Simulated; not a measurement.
# How long does r²SCAN take for C2H7AlB?

C2H7AlB (SMILES [BH2]1C[CH2][AlH]<-1) has 11 atoms, and is taken here as neutral and with spin multiplicity 2. A run at the r²SCAN-D4/def2-SVP level (95 basis functions) took 2.4 s, on 2 threads of an Intel Xeon Platinum 8488C (Sapphire Rapids). Every run below took under ten seconds.

Neighbour distances include: Al–C 2.01 Å, Al–B 2.16 Å, C–C 1.56 Å, B–C 1.64 Å. Single points, run with an electronic-structure code. Settings: unrestricted. Each run used 2 threads of an Intel Xeon Platinum 8488C (Sapphire Rapids).

| Method | Basis | Energy (hartree) | Wall time | Notes |
| --- | --- | --- | --- | --- |
| r²SCAN-D4 | def2-SVP (95 functions) | −347.36470 | 2.4 s | no search from other starts |
| HF | STO-3G (31 functions) | −342.19947 | 0.22 s |  |

No ratio is drawn from the two times, since the runs differ in settings.

The r²SCAN-D4/def2-SVP run was launched with `dft run input.yaml --threads 2 --pin off --max-ram 4350MiB --events-out events.jsonl --progress --plain --runs-dir runs`.

Each time is the wall time of a single run on a host shared with other jobs, which makes it rough. The program was a development build of December 2026, and later builds may differ in speed. Unless noted, its times include a search for a lower state from other starts. The results hold for the settings shown, and need not be converged.
